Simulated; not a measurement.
# What r²SCAN and CCSD(T) cost for C4H4N2SSi

C4H4N2SSi (SMILES N#C[SiH2]c1nccs1) has 12 atoms, and is taken here as neutral and with spin multiplicity 1. A run at the CCSD(T)/def2-SVP level (140 basis functions) finished in 23 s, on 4 threads of an Arm Neoverse V1. Every run below took under a minute.

Neighbour distances include: C–S 1.72 to 1.77 Å, Si–C 1.87 to 1.88 Å, C–N 1.17 to 1.37 Å, C–C 1.38 Å. Single points, run with an electronic-structure code. Each run used 4 threads of an Arm Neoverse V1.

| Method | Basis | Energy (hartree) | Correlation energy (hartree) | HOMO–LUMO gap (eV) | Dipole (D) | Wall time | Notes |
| --- | --- | --- | --- | --- | --- | --- | --- |
| PBE0 | def2-SVPD (203 functions) | −951.03641 | – | 5.87 | 4.04 | 6.0 s | also forces |
| MP2 | def2-TZVPP (326 functions) | −950.56458 | −1.30087 | – | – | 10 s | 16 frozen orbitals |
| CCSD(T) | def2-SVP (140 functions) | −949.86638 | −1.14756 | – | – | 23 s | 16 frozen orbitals |

No ratio to PBE0/def2-SVPD is drawn for MP2/def2-TZVPP or CCSD(T)/def2-SVP, since the runs differ in settings.

Another geometry was used too. Neighbour distances include: C–S 1.71 to 1.76 Å, Si–C 1.87 to 1.88 Å, C–N 1.15 to 1.35 Å, C–C 1.36 Å. Single point, computed with an electronic-structure code. Settings: def2-SVP (140 functions); no search from other starts. r²SCAN-D4 took 1.9 s on 4 threads of an Arm Neoverse V1. Result: energy −951.38593 hartree.

The CCSD(T)/def2-SVP run was launched with `dft run input.yaml --threads 4 --pin off --max-ram 7830MiB --events-out events.jsonl --progress --plain --runs-dir runs`.

Each time is the wall time of a single run on a shared host, where other jobs can slow it. The times of the program are those of a development build of December 2026. Unless noted, its times include a search for a lower state from other starts. Results belong to these settings; their convergence is not shown here.
